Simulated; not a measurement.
# YAs at 3 levels of theory: results, times and hardware

The system is a crystal of composition YAs. A run at the HSE06 level (2 atoms, 4×4×4 k mesh) finished in 5.8 s, on 4 threads of an Arm Neoverse V1. Every run below took under a minute.

Cell: 2 atoms, space group Fm-3m, edges of 4.119 Å, angles of 60°, 24.71 Å³ per atom. Single points with forces and stress, run with an electronic-structure code. Settings: no spin polarisation.

| Method | Basis | k mesh | Gap (eV) | Pressure (GPa) | Wall time | Hardware | Notes |
| --- | --- | --- | --- | --- | --- | --- | --- |
| PBE | PAW, 420 eV | 6×6×6 | none | 0.1 | 0.49 s | 4 threads, Arm Neoverse V1 |  |
| r²SCAN | PAW, 500 eV | 10×10×10 | none | −0.1 | 3.5 s | 2 threads, Arm Neoverse V2 | also populations and fields on a grid |
| HSE06 | PAW, 420 eV | 4×4×4 | none | −0.7 | 5.8 s | 4 threads, Arm Neoverse V1 |  |

No ratio to PBE is drawn for r²SCAN or HSE06, since the runs differ in hardware or settings.

Starting cell: 2 atoms, space group Fm-3m, edges of 4.063 Å, angles of 60°, 23.72 Å³ per atom. Relaxation of cell and atoms, computed with an electronic-structure code. Settings: plane waves to 500 eV with PAW; a 12×12×12 k mesh; no spin polarisation. r²SCAN took 30 s on 1 thread of an Intel Xeon Platinum 8488C (Sapphire Rapids). Result: relaxed volume 24.71 Å³/atom, no gap.

The HSE06 run was launched with `dft run input.yaml --threads 4 --pin off --max-ram 3686MiB --backend cpu --events-out ev --progress --plain --runs-dir out`.

Each time is the wall time of a single run on a shared host, where other jobs can slow it. The program was a development build of December 2026, and later builds may differ in speed. The 4×4×4 mesh is coarse, and a denser one would cost more. The results hold for the settings shown, and need not be converged.
